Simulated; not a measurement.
# Timings for C7H6ClN: r²SCAN, CCSD(T) and more

C7H6ClN (SMILES N=Cc1ccc(Cl)cc1) has 15 atoms, and is taken here as neutral and with spin multiplicity 1. A run at the CCSD(T)/def2-SVP level (160 basis functions) finished in 49 s, on 4 threads of an Arm Neoverse V2.

Neighbour distances include: C–Cl 1.73 Å, C–N 1.27 Å, C–C 1.39 to 1.48 Å, N–H 1.03 Å. Single points, computed with an electronic-structure code. Each one ran with 4 threads of an Arm Neoverse V2.
- PBE0 (def2-SVPD, 235 functions; also forces): 7.2 s; energy −784.40233 hartree, HOMO–LUMO gap 5.51 eV, dipole 1.42 D
- MP2 (def2-TZVPP, 374 functions; 13 frozen orbitals): 13 s; energy −784.11630 hartree, correlation energy −1.48594 hartree
- CCSD(T) (def2-SVP, 160 functions; 13 frozen orbitals): 49 s; energy −783.42217 hartree, correlation energy −1.30826 hartree

No ratio to PBE0/def2-SVPD is drawn for MP2/def2-TZVPP or CCSD(T)/def2-SVP, since the runs differ in settings.

Another geometry was used too. Neighbour distances include: C–Cl 1.73 Å, C–N 1.26 Å, C–C 1.38 to 1.47 Å, N–H 1.02 Å. Single point, run with an electronic-structure code. Settings: def2-SVP (160 functions); no search from other starts. r²SCAN-D4 took 2.3 s on 4 threads of an Arm Neoverse V2. Result: energy −784.69369 hartree.

The CCSD(T)/def2-SVP run was launched with `dft run input.yaml --threads 4 --pin off --max-ram 7830MiB --events-out events.jsonl --progress --plain --runs-dir runs`.

Each time is the wall time of a single run on a shared host, where other jobs can slow it. The program was a development build of December 2026, and later builds may differ in speed. Unless noted, its times include a search for a lower state from other starts. Results belong to these settings; their convergence is not shown here.
